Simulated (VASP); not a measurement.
# Timings for Cs3TlO3: PBE and r²SCAN

The system is a crystal of composition Cs3TlO3. A run at the r²SCAN level (14 atoms, 3×3×3 k mesh) needed 22 min in VASP, with 1 MPI rank on an AMD EPYC 7R43 (Zen 3).

Cell: 14 atoms, space group C2/m, edges of 7.419, 7.419 and 7.430 Å, angles of 96.5°, 96.5° and 114.2°, 26.06 Å³ per atom. Single points with forces, stress and field gradients, run with VASP 6.6.1. Settings: a 3×3×3 k mesh; no spin polarisation.

| Method | Basis | Gap (eV) | Pressure (GPa) | Largest force (eV/Å) | Wall time | Hardware |
| --- | --- | --- | --- | --- | --- | --- |
| PBE | PAW (Cs_sv, O, Tl_d), 520 eV | 1.72 | 1.7 | 0.288 | 5.2 min | 1 MPI rank, AMD EPYC 7R13 (Zen 3) |
| r²SCAN | PAW (Cs_sv, O, Tl_d), 580 eV | 2.10 | 0.0 | 0.023 | 22 min | 1 MPI rank, AMD EPYC 7R43 (Zen 3) |

No cost ratio is given, since the runs differ in hardware and settings. The time of r²SCAN includes a first step with PBE, which took 5.2 min.

Each step of the r²SCAN run was launched with `mpirun -np 1 vasp_std > vasp.out`.

Times are wall-clock times, each measured once on a host shared with other jobs, which makes it rough. Gaps are read on the k mesh, which can miss the band edges. The results hold for the settings shown, and need not be converged.
